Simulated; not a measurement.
# CH6AlSi at 2 levels of theory: results, times and hardware

CH6AlSi has 9 atoms, and is taken here with a charge of +1 and with spin multiplicity 1. A run at the CCSD(T)/def2-TZVP level (141 basis functions) finished in 14 s, on 1 thread of an Intel Xeon Platinum 8259CL (Cascade Lake). Every run below took under a minute.

Neighbour distances include: Al–Si 2.62 Å, Si–C 1.90 Å, Al–C 1.93 Å, Si–H 1.49 to 1.63 Å. Single points, computed with an electronic-structure code. Each one ran with 1 thread of an Intel Xeon Platinum 8259CL (Cascade Lake).
- PBE0 (def2-TZVPD, 177 functions; also forces): 11 s; energy −573.08637 hartree, HOMO–LUMO gap 6.43 eV
- CCSD(T) (def2-TZVP, 141 functions; 11 frozen orbitals): 14 s; energy −572.38246 hartree, correlation energy −0.40676 hartree

No cost ratio is given, since the runs differ in settings.

The CCSD(T)/def2-TZVP run was launched with `dft run input.yaml --threads 1 --pin off --max-ram 2610MiB --events-out events.jsonl --progress --plain --runs-dir runs`.

Times are wall-clock times, each measured once on a host shared with other jobs, which makes it rough. The times of the program are those of a development build of December 2026. Unless noted, its times include a search for a lower state from other starts. The results hold for the settings shown, and need not be converged.
